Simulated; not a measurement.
# The cost of calculations on CH3GeNS

CH3GeNS (SMILES S=C=[N][GeH3]) has 7 atoms, and is taken here as neutral and with spin multiplicity 1. A run at the CCSD(T)/def2-QZVPP level (363 basis functions) needed 33 s, on one NVIDIA H100 GPU and 2 threads of an AMD EPYC 7R13 (Zen 3). Every run below took under a minute.

Neighbour distances: Ge–N 1.83 Å, C–S 1.57 Å, C–N 1.19 Å, Ge–H 1.53 Å. Single points, computed with an electronic-structure code.

| Method | Basis | Energy (hartree) | Correlation energy (hartree) | HOMO–LUMO gap (eV) | Dipole (D) | Wall time | Hardware | Notes |
| --- | --- | --- | --- | --- | --- | --- | --- | --- |
| BLYP-D4 | def2-TZVPP (194 functions) | −2569.95625 | – | 4.70 | – | 2.3 s | 2 threads, AMD EPYC 7R13 (Zen 3) |  |
| revPBE-D4 | def2-TZVPP (194 functions) | −2569.67299 | – | 4.78 | – | 2.1 s | 2 threads, AMD EPYC 7R13 (Zen 3) |  |
| B97M-V | def2-TZVPP (194 functions) | −2569.41976 | – | 5.28 | – | 7.5 s | 2 threads, AMD EPYC 7R13 (Zen 3) |  |
| r²SCAN-D4 | def2-TZVPP (194 functions) | −2569.82681 | – | 5.23 | 3.31 | 4.9 s | 2 threads, AMD EPYC 7R13 (Zen 3) | also forces |
| HSE06-D4 | def2-TZVPP (194 functions) | −2569.39072 | – | 6.00 | – | 4.8 s | 2 threads, AMD EPYC 7R13 (Zen 3) |  |
| PBE0-D4 | def2-TZVPP (194 functions) | −2569.40247 | – | 6.77 | – | 3.6 s | 2 threads, AMD EPYC 7R13 (Zen 3) |  |
| r²SCAN0-D4 | def2-TZVPP (194 functions) | −2569.78479 | – | 7.08 | – | 6.5 s | 2 threads, AMD EPYC 7R13 (Zen 3) |  |
| PBE-QIDH | def2-TZVPP (194 functions) | −2568.96872 | – | – | – | 6.5 s | 2 threads, AMD EPYC 7R13 (Zen 3) | 16 frozen orbitals |
| RPA@PBE | def2-TZVPP (194 functions) | −2568.18266 | −1.22846 | – | – | 4.7 s | 2 threads, AMD EPYC 7R13 (Zen 3) | 16 frozen orbitals |
| CCSD(T) | def2-TZVPP (194 functions) | −2567.84965 | −0.82920 | – | – | 12 s | 1 × NVIDIA H100 + 2 threads, AMD EPYC 7R13 (Zen 3) | 16 frozen orbitals |
| CCSD(T) | def2-QZVPP (363 functions) | −2568.18939 | −1.11159 | – | – | 33 s | 1 × NVIDIA H100 + 2 threads, AMD EPYC 7R13 (Zen 3) | 16 frozen orbitals |

On like hardware and at like settings, B97M-V/def2-TZVPP took about 3.2 times as long as BLYP-D4/def2-TZVPP, PBE0-D4/def2-TZVPP about 1.6 times and PBE-QIDH/def2-TZVPP about 2.8 times. No ratio to BLYP-D4/def2-TZVPP is drawn for the other higher levels, because of different hardware or settings or possibly different loads on the hosts.

Another geometry was used too. Neighbour distances: Ge–N 1.83 Å, C–S 1.59 Å, C–N 1.21 Å, Ge–H 1.55 Å. Single points, computed with an electronic-structure code. Settings: def2-TZVP (165 functions); no search from other starts; started from an earlier run. Each run used 4 threads of an Intel Xeon at 2.5 GHz.

| Method | Energy (hartree) | Correlation energy (hartree) | HOMO–LUMO gap (eV) | Wall time | Notes |
| --- | --- | --- | --- | --- | --- |
| PBE-D4 | −2569.31835 | – | 4.87 | 3.9 s |  |
| MP2 | −2567.77792 | −0.76109 | – | 9.6 s | 16 frozen orbitals |

No cost ratio is given, because of a start from an earlier run.

The CCSD(T)/def2-QZVPP run was launched with `dft run in.yaml --threads 2 --pin off --events-out ev --progress --plain --max-ram 32768MiB --backend cuda --devices 0, --max-vram 18GiB`.

Times are wall-clock times, each measured once on a shared host, where other jobs can slow it. Other jobs may have used the GPU too. The program was a development build of December 2026, and later builds may differ in speed. Unless noted, its times include a search for a lower state from other starts. The results hold for the settings shown, and need not be converged.
